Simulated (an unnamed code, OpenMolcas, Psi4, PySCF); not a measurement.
# NO3: results and run times by method

NO3 has 4 atoms, and is taken here as neutral and with spin multiplicity 2. A run at the CCSD(T)/aug-cc-pVDZ level (92 basis functions) finished in 2.0 min in the unnamed code, on 1 thread of an Arm Neoverse V2.

Neighbour distances: N–O 1.25 Å. Single points, computed with the unnamed code. Settings: unrestricted.

| Method | Basis | Energy (hartree) | Correlation energy (hartree) | Wall time | Hardware | Notes |
| --- | --- | --- | --- | --- | --- | --- |
| PBE | aug-cc-pVDZ (92 functions) | −280.03581 | – | 15 s | 1 thread, Arm Neoverse V2 |  |
| revPBE | aug-cc-pVDZ (92 functions) | −280.23740 | – | 15 s | 1 thread, Arm Neoverse V2 |  |
| r²SCAN | aug-cc-pVDZ (92 functions) | −280.16057 | – | 11 s | 1 thread, Arm Neoverse V2 |  |
| HF | aug-cc-pVDZ (92 functions) | −278.86275 | – | 14 s | 1 thread, Arm Neoverse V2 |  |
| B3LYP | aug-cc-pVDZ (92 functions) | −280.27213 | – | 7.5 s | 1 thread, Arm Neoverse V2 |  |
| PBE0 | aug-cc-pVDZ (92 functions) | −279.98476 | – | 7.8 s | 1 thread, Arm Neoverse V2 |  |
| ωB97M-V | aug-cc-pVDZ (92 functions) | −280.19513 | – | 52 s | 1 thread, Arm Neoverse V2 |  |
| B2PLYP | aug-cc-pVDZ (92 functions) | −280.05065 | – | 31 s | 1 thread, Arm Neoverse V2 | 4 frozen orbitals |
| MP2 | aug-cc-pVDZ (92 functions) | −279.52540 | −0.66265 | 16 s | 1 thread, Arm Neoverse V2 | 4 frozen orbitals |
| RPA@PBE | aug-cc-pVDZ (92 functions) | −279.92242 | −1.16845 | 19 s | 1 thread, Arm Neoverse V2 | 4 frozen orbitals |
| CCSD(T) | aug-cc-pVDZ (92 functions) | −279.59784 | −0.73509 | 2.0 min | 1 thread, Arm Neoverse V2 | 4 frozen orbitals |
| CCSDT | STO-3G (20 functions) | −275.27069 | −0.16174 | 9.0 s | 1 thread, Arm Neoverse V1 | 4 frozen orbitals |
| CCSDT(Q) | STO-3G (20 functions) | −275.27153 | −0.16258 | 10 s | 1 thread, Arm Neoverse V1 | 4 frozen orbitals |
| full CI | STO-3G (20 functions) | −275.28082 | – | 92 s | 1 thread, Arm Neoverse V1 | 4 frozen orbitals |

No ratio to PBE/aug-cc-pVDZ is drawn for the higher levels, because of different hardware or settings or searches for a lower state. ⟨S²⟩ of the unrestricted determinant reaches 1.57, against 0.75 for a pure spin state. MP2/aug-cc-pVDZ gives 90 % of the correlation energy of CCSD(T)/aug-cc-pVDZ. The T1 diagnostic reaches 0.059, so coupled cluster is less dependable here than usual.

The geometry is the same as above. Single points, computed with Psi4 1.11. Settings: aug-cc-pVDZ (92 functions); unrestricted.

| Method | Energy (hartree) | Correlation energy (hartree) | Notes |
| --- | --- | --- | --- |
| PBE | −280.03581 | – |  |
| r²SCAN | −280.16058 | – |  |
| HF | −278.80818 | – | also forces |
| PBE0 | −279.98476 | – |  |
| B2PLYP | −280.06408 | – | 4 frozen orbitals; density fitting for correlation |
| MP2 | −279.63098 | −0.82280 | 4 frozen orbitals |
| MP3 | −279.58108 | −0.77290 | 4 frozen orbitals |
| CCSD | −279.59893 | −0.79075 | 4 frozen orbitals |

MP2 gives 104 % of the correlation energy of CCSD.

The geometry is the same as above. Single points, computed with PySCF 2.14.0. Settings: aug-cc-pVDZ (92 functions); unrestricted. Each run used 1 thread of an Arm Neoverse V1.

| Method | Energy (hartree) | Correlation energy (hartree) | Notes |
| --- | --- | --- | --- |
| PBE | −280.03581 | – |  |
| r²SCAN | −280.16057 | – |  |
| PBE0 | −279.98476 | – |  |
| B2PLYP | −280.06401 | – | 4 frozen orbitals |
| CCSD(T) | −279.64371 | −0.83553 | 4 frozen orbitals |

The geometry is the same as above. Single points, run with OpenMolcas 26.06. Settings: aug-cc-pVDZ (92 functions); unrestricted. Each one ran with 1 thread of an Arm Neoverse V1.

| Method | Energy (hartree) |
| --- | --- |
| PBE | −280.03581 |
| r²SCAN | −280.16056 |
| HF | −278.80818 |
| B3LYP | −280.27213 |

The CCSD(T)/aug-cc-pVDZ (unnamed code) run was launched with `dft run molecule.yaml --threads 1 --pin off --max-ram 3480MiB --events-out events.jsonl --progress --plain --runs-dir runs`.

Each time is the wall time of a single run on a host shared with other jobs, which makes it rough. The times of the unnamed code are those of a development build of December 2026. Unless noted, its times include a search for a lower state from other starts. The results hold for the settings shown, and need not be converged.
